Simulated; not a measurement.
# Timings for C4H5FO2S: HF and r²SCAN

C4H5FO2S (SMILES O=S1(=O)CC=CC1F) has 13 atoms, and is taken here as neutral and with spin multiplicity 1. A run at the r²SCAN-D4/def2-SVP level (141 basis functions) took 2.3 s, on 4 threads of an Arm Neoverse V1.

Neighbour distances include: S–O 1.43 Å, C–S 1.83 to 1.86 Å, C–F 1.36 Å, C–C 1.32 to 1.49 Å. Single points, computed with an electronic-structure code. Each one ran with 4 threads of an Arm Neoverse V1.

| Method | Basis | Energy (hartree) | Wall time | Notes |
| --- | --- | --- | --- | --- |
| r²SCAN-D4 | def2-SVP (141 functions) | −803.14985 | 2.3 s | no search from other starts |
| HF | STO-3G (49 functions) | −791.00697 | 0.22 s |  |

No ratio is drawn from the two times, since the runs differ in settings.

The r²SCAN-D4/def2-SVP run was launched with `dft run input.yaml --threads 4 --pin off --max-ram 7830MiB --events-out events.jsonl --progress --plain --runs-dir runs`.

Each time is the wall time of a single run on a host shared with other jobs, which makes it rough. The program was a development build of December 2026, and later builds may differ in speed. Unless noted, its times include a search for a lower state from other starts. Results belong to these settings; their convergence is not shown here.
